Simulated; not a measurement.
What PBE and MP2 cost for SiPNH6

SiPNH6 has 9 atoms, and is taken here with a charge of +1 and with spin multiplicity 2. A run at the MP2/def2-QZVPP level (377 basis functions) took 61 s, on 2 threads of an Arm Neoverse V1. Every run below took under five minutes.

Neighbour distances include: P–N 1.70 Å, Si–N 1.73 Å, P–H 1.43 Å, Si–H 1.49 Å. Single points, run with an electronic-structure code. Settings: unrestricted. Each run used 2 threads of an Arm Neoverse V1.

Method     Basis                       Energy (hartree)  Correlation energy (hartree)  Wall time  Notes
PBE-D4     def2-TZVPP (199 functions)  −688.53742        –                             20 s
r²SCAN-D4  def2-TZVPP (199 functions)  −688.82941        –                             38 s
B3LYP-D4   def2-TZVPP (199 functions)  −688.96915        –                             25 s
PBE0-D4    def2-TZVPP (199 functions)  −688.59414        –                             29 s
ωB97M-V    def2-TZVPP (199 functions)  −688.82626        –                             84 s
B2PLYP     def2-TZVPP (199 functions)  −688.61567        –                             32 s       11 frozen orbitals
MP2        def2-TZVPP (199 functions)  −687.80653        −0.44366                      9.5 s      11 frozen orbitals
MP2        def2-QZVPP (377 functions)  −687.86267        −0.47724                      61 s       11 frozen orbitals

No ratio to PBE-D4/def2-TZVPP is drawn for the higher levels, because of different settings or searches for a lower state.

The MP2/def2-QZVPP run was launched with:
    dft run in.yaml --threads 2 --pin off --events-out ev --progress --plain --max-ram 4352MiB

Each time is the wall time of a single run on a host shared with other jobs, which makes it rough. The program was a development build of December 2026, and later builds may differ in speed. Unless noted, its times include a search for a lower state from other starts. Results belong to these settings; their convergence is not shown here.
